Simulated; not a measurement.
# How long does r²SCAN take for C2H2FGaMg?

C2H2FGaMg has 7 atoms, and is taken here as neutral and with spin multiplicity 1. A run at the r²SCAN-D4/def2-SVP level (102 basis functions) finished in 1.6 s, on 2 threads of an Arm Neoverse V2. Every run below took under ten seconds.

Neighbour distances include: Mg–Ga 3.29 Å, Ga–F 2.02 Å, Mg–F 1.95 Å, Mg–C 2.12 Å. Single points, run with an electronic-structure code. Hardware for each run: 2 threads of an Arm Neoverse V2.

| Method | Basis | Energy (hartree) | Wall time | Notes |
| --- | --- | --- | --- | --- |
| r²SCAN-D4 | def2-SVP (102 functions) | −2301.62420 | 1.6 s | no search from other starts |
| HF | STO-3G (44 functions) | −2271.92291 | 0.70 s |  |

No cost ratio is given, since the runs differ in settings.

The r²SCAN-D4/def2-SVP run was launched with `dft run input.yaml --threads 2 --pin off --max-ram 4350MiB --events-out events.jsonl --progress --plain --runs-dir runs`.

Times are wall-clock times, each measured once on a shared host, where other jobs can slow it. The program was a development build of December 2026, and later builds may differ in speed. Unless noted, its times include a search for a lower state from other starts. Results belong to these settings; their convergence is not shown here.
